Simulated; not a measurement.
# CaGa: results and run times by method

The system is a crystal of composition CaGa. A relaxation of cell and atoms at the r²SCAN level (4 atoms, 12×12×12 k mesh) needed 5.7 min, on 4 threads of an Arm Neoverse V2.

Starting cell: 4 atoms, space group Cmcm, edges of 6.052, 6.052 and 4.328 Å, angles of 90°, 90° and 138.9°, 26.05 Å³ per atom. Relaxations of cell and atoms, computed with an electronic-structure code. Settings: a 12×12×12 k mesh; no spin polarisation.
- PBE (plane waves to 420 eV with PAW): 19 min on 1 thread of an Arm Neoverse N1; relaxed volume 26.10 Å³/atom, no gap
- r²SCAN (plane waves to 500 eV with PAW): 5.7 min on 4 threads of an Arm Neoverse V2; relaxed volume 25.64 Å³/atom, no gap

No ratio is drawn from the two times, since the runs differ in hardware and settings.

The r²SCAN run was launched with `dft run input.yaml --threads 4 --pin off --max-ram 8192MiB --backend cpu --events-out ev --progress --plain --runs-dir out`.

Times are wall-clock times, each measured once on a host shared with other jobs, which makes it rough. The times of the program are those of a development build of December 2026. Results belong to these settings; their convergence is not shown here.
